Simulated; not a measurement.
# Timings for CH2BIZn: HF and r²SCAN

CH2BIZn has 6 atoms, and is taken here as neutral and with spin multiplicity 1. A run at the r²SCAN-D4/def2-SVP level (95 basis functions) took 3.3 s, on 1 thread of an Arm Neoverse V1. Every run below took under ten seconds.

Neighbour distances: C–I 2.12 Å, Zn–C 2.00 Å, B–C 1.42 Å, B–H 1.17 Å. Single points, computed with an electronic-structure code. Hardware for each run: 1 thread of an Arm Neoverse V1.

| Method | Basis | Energy (hartree) | Wall time | Notes |
| --- | --- | --- | --- | --- |
| r²SCAN-D4 | def2-SVP (95 functions) | −2140.89185 | 3.3 s | no search from other starts; core potential |
| HF | STO-3G (57 functions) | −8670.85032 | 6.9 s |  |

No cost ratio is given, since the runs differ in settings.

The r²SCAN-D4/def2-SVP run was launched with `dft run input.yaml --threads 1 --pin off --max-ram 2610MiB --events-out events.jsonl --progress --plain --runs-dir runs`.

Times are wall-clock times, each measured once on a shared host, where other jobs can slow it. The program was a development build of December 2026, and later builds may differ in speed. Unless noted, its times include a search for a lower state from other starts. Results belong to these settings; their convergence is not shown here.
